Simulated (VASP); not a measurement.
RbTbS2: results and run times by method

The system is a crystal of composition RbTbS2. A run at the r²SCAN+U level (4 atoms, 5×5×5 k mesh) took 2.2 h in VASP, with 1 MPI rank on an Intel Xeon.

Cell: 4 atoms, space group R-3m, edges of 7.847 Å, angles of 30.4°, 27.48 Å³ per atom. Single points with forces, stress and populations, computed with VASP 6.6.1. Settings: a 5×5×5 k mesh; spin-polarised. Each run used 1 MPI rank on an Intel Xeon.

Method    Basis                       Gap (eV)  Pressure (GPa)  Largest force (eV/Å)  Net moment (μB)  Wall time  Notes
PBEsol+U  PAW (Rb_sv, S, Tb), 600 eV  –         −1.9            0.426                 6.00             25 min     U = 5 eV on Tb; total moment held
r²SCAN+U  PAW (Rb_sv, S, Tb), 800 eV  none      −0.4            0.395                 6.00             2.2 h      U = 1 eV on Tb

No ratio is drawn from the two times, since the runs differ in settings. The time of r²SCAN+U includes a first step with PBE, which took 80 min.

Each step of the r²SCAN+U run was launched with:
    mpirun -np 1 vasp_std > vasp.out

Each time is the wall time of a single run on a shared host, where other jobs can slow it. Some runs may not have reached the lowest state. Results belong to these settings; their convergence is not shown here.
